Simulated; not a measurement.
How long does r²SCAN take for SiCl4?

The system is a crystal of composition SiCl4. A run at the r²SCAN level (5 atoms, 4×4×4 k mesh) finished in 15 s, on 1 thread of an Intel Xeon at 2.7 GHz.

Starting cell: 5 atoms, space group F-43m, edges of 6.884 Å, angles of 60°, 46.14 Å³ per atom. Relaxation of cell and atoms, run with an electronic-structure code. Settings: plane waves to 420 eV with PAW; a 4×4×4 k mesh; no spin polarisation. PBE took 53 s on 1 thread of an Intel Xeon at 2.7 GHz. Result: relaxed volume 57.52 Å³/atom, gap 5.24 eV.

Another cell: 5 atoms, space group F-43m, edges of 7.409 Å, angles of 60°, 57.52 Å³ per atom. Single point with forces and stress, run with an electronic-structure code. Settings: plane waves to 500 eV with PAW; a 4×4×4 k mesh; no spin polarisation. r²SCAN took 15 s on 1 thread of an Intel Xeon at 2.7 GHz. Result: gap 5.98 eV, pressure −0.5 GPa, largest force 0.310 eV/Å.

The r²SCAN run was launched with:
    dft run input.yaml --threads 1 --pin off --max-ram 2560MiB --backend cpu --events-out ev --progress --plain --runs-dir out

Times are wall-clock times, each measured once on a host shared with other jobs, which makes it rough. The program was a development build of December 2026, and later builds may differ in speed. Gaps are read on the k mesh, which can miss the band edges. The results hold for the settings shown, and need not be converged.
